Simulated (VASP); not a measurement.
# The cost of calculations on MgFe2

The system is a crystal of composition MgFe2. A relaxation of cell and atoms at the r²SCAN level (6 atoms, 5×5×5 k mesh) finished in 18 min in VASP, with 1 MPI rank on an AMD EPYC 9R14 (Zen 4).

Starting cell: 6 atoms, space group Fd-3m, edges of 4.780 Å, angles of 60°, 12.87 Å³ per atom. Relaxations of cell and atoms, run with VASP 6.6.1. Further output: populations. Settings: a 5×5×5 k mesh; spin-polarised.

| Method | Basis | Relaxed volume (Å³/atom) | Gap (eV) | Net moment (μB) | Wall time | Hardware |
| --- | --- | --- | --- | --- | --- | --- |
| revPBE | PAW (Fe, Mg), 600 eV | 14.51 | none | 9.14 | 2.9 min | 1 MPI rank, Intel Xeon Platinum 8375C (Ice Lake) |
| r²SCAN | PAW (Fe, Mg), 660 eV | 14.38 | none | 9.83 | 18 min | 1 MPI rank, AMD EPYC 9R14 (Zen 4) |

No cost ratio is given, since the runs differ in hardware and settings. The time of r²SCAN includes a first relaxation with PBE, which took 4.0 min.

Each step of the r²SCAN run was launched with `mpirun -np 1 vasp_std > vasp.out`.

Each time is the wall time of a single run on a host shared with other jobs, which makes it rough. The results hold for the settings shown, and need not be converged.
